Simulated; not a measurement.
# WSi47C48 at 2 levels of theory: results, times and hardware

The system is a supercell of composition WSi47C48 with a charge of +2 per cell. A run at the HSE06 level (96 atoms, 1×1×1 shifted k mesh) needed 16 s, on one NVIDIA GB200 GPU and 8 threads of an Arm Neoverse V2. Every run below took under a minute.

Cell: 96 atoms, edges of 9.234, 10.663 and 10.076 Å, angles of 90°, 10.33 Å³ per atom. Single point with forces, populations and analysis of states, computed with an electronic-structure code. Settings: plane waves to 420 eV with PAW; a 1×1×1 shifted k mesh; no spin polarisation; symmetry off. HSE06 took 16 s on one NVIDIA GB200 GPU and 8 threads of an Arm Neoverse V2. Result: largest force 0.213 eV/Å.

At one k point in this cell, the results of HSE06 may be off.

Starting cell: 96 atoms, edges of 9.234, 10.663 and 10.076 Å, angles of 90°, 10.33 Å³ per atom. Its atoms' positions may differ from those above. Relaxation of the atoms, computed with an electronic-structure code. Further output: populations. Settings: plane waves to 420 eV with PAW; a 1×1×1 shifted k mesh; no spin polarisation; symmetry off. PBEsol took 4.6 s on one NVIDIA GB200 GPU and 8 threads of an Arm Neoverse V2. Result: gap 1.39 eV.

The HSE06 run was launched with `dft run in.yaml --threads 8 --pin off --max-ram 118750MiB --runs-dir r --events-out ev --progress --plain --backend cuda --devices 0, --max-vram 170GiB`.

Times are wall-clock times, each measured once on a shared host, where other jobs can slow it. Other jobs may have used the GPU too. The times of the program are those of a development build of December 2026. Gaps lie between the cell's highest filled and lowest empty level on the k mesh. The results hold for the settings shown, and need not be converged.
